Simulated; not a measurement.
Timings for CH2FInSi: PBE0 and CCSD(T)

CH2FInSi has 6 atoms, and is taken here as neutral and with spin multiplicity 1. A run at the CCSD(T)/def2-TZVP level (161 basis functions) needed 18 s, on 2 threads of an Intel Xeon 6975P-C (Granite Rapids). Every run below took under a minute.

Neighbour distances include: In–Si 3.12 Å, In–C 2.44 Å, Si–F 1.73 Å, Si–C 1.81 Å. Single points, computed with an electronic-structure code. Settings: core potential. Each run used 2 threads of an Intel Xeon 6975P-C (Granite Rapids).

Method   Basis                       Energy (hartree)  Correlation energy (hartree)  HOMO–LUMO gap (eV)  Dipole (D)  Wall time  Notes
PBE0     def2-TZVPD (194 functions)  −618.61323        –                             3.82                2.75        3.9 s      also forces
CCSD(T)  def2-TZVP (161 functions)   −617.54047        −0.83426                      –                   –           18 s       11 frozen orbitals

No cost ratio is given, since the runs differ in settings.

The CCSD(T)/def2-TZVP run was launched with:
    dft run input.yaml --threads 2 --pin off --max-ram 4350MiB --events-out events.jsonl --progress --plain --runs-dir runs

Each time is the wall time of a single run on a shared host, where other jobs can slow it. The times of the program are those of a development build of December 2026. Unless noted, its times include a search for a lower state from other starts. Results belong to these settings; their convergence is not shown here.
